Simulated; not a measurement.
# How long does CCSD(T) take for C2H3?

C2H3 has 5 atoms, and is taken here with a charge of +1 and with spin multiplicity 3, which need not be its ground state. A run at the CCSD(T)/def2-TZVPP level (104 basis functions) took 2.5 s, on 4 threads of an Arm Neoverse V2, building on an earlier run. Every run below took under ten seconds.

Neighbour distances: C–C 1.39 Å, C–H 1.09 to 1.10 Å. Single points, run with an electronic-structure code. Settings: unrestricted; started from an earlier run. Each run used 4 threads of an Arm Neoverse V2.

| Method | Basis | Energy (hartree) | Correlation energy (hartree) | Wall time | Notes |
| --- | --- | --- | --- | --- | --- |
| LDA | def2-TZVP (80 functions) | −76.77031 | – | 0.25 s | no search from other starts |
| PBE-D4 | def2-TZVP (80 functions) | −77.43037 | – | 0.40 s | no search from other starts |
| B97M-V | def2-TZVP (80 functions) | −77.54433 | – | 1.4 s | no search from other starts |
| r²SCAN-D4 | def2-TZVP (80 functions) | −77.49662 | – | 0.85 s | no search from other starts |
| B3LYP-D4 | def2-TZVP (80 functions) | −77.54950 | – | 0.45 s | no search from other starts |
| PBE0-D4 | def2-TZVP (80 functions) | −77.44491 | – | 0.55 s |  |
| ωB97X-V | def2-TZVP (80 functions) | −77.51545 | – | 1.1 s | no search from other starts |
| PBE-QIDH | def2-TZVP (80 functions) | −77.42443 | – | 0.45 s | 2 frozen orbitals; no search from other starts |
| MP2 | def2-TZVP (80 functions) | −77.31724 | −0.22705 | 0.20 s | 2 frozen orbitals; no search from other starts |
| RPA@PBE | def2-TZVP (80 functions) | −77.51207 | −0.44029 | 0.50 s | 2 frozen orbitals; no search from other starts |
| CCSD(T) | def2-TZVPP (104 functions) | −77.36427 | −0.27303 | 2.5 s | 2 frozen orbitals; no search from other starts |

No ratio to PBE-D4/def2-TZVP is drawn for the higher levels, because of different settings or a start from an earlier run.

The CCSD(T)/def2-TZVPP run was launched with `dft run in.yaml --threads 4 --pin off --events-out ev --progress --plain --max-ram 3916MiB`.

Each time is the wall time of a single run on a shared host, where other jobs can slow it. The program was a development build of December 2026, and later builds may differ in speed. Unless noted, its times include a search for a lower state from other starts. The results hold for the settings shown, and need not be converged.
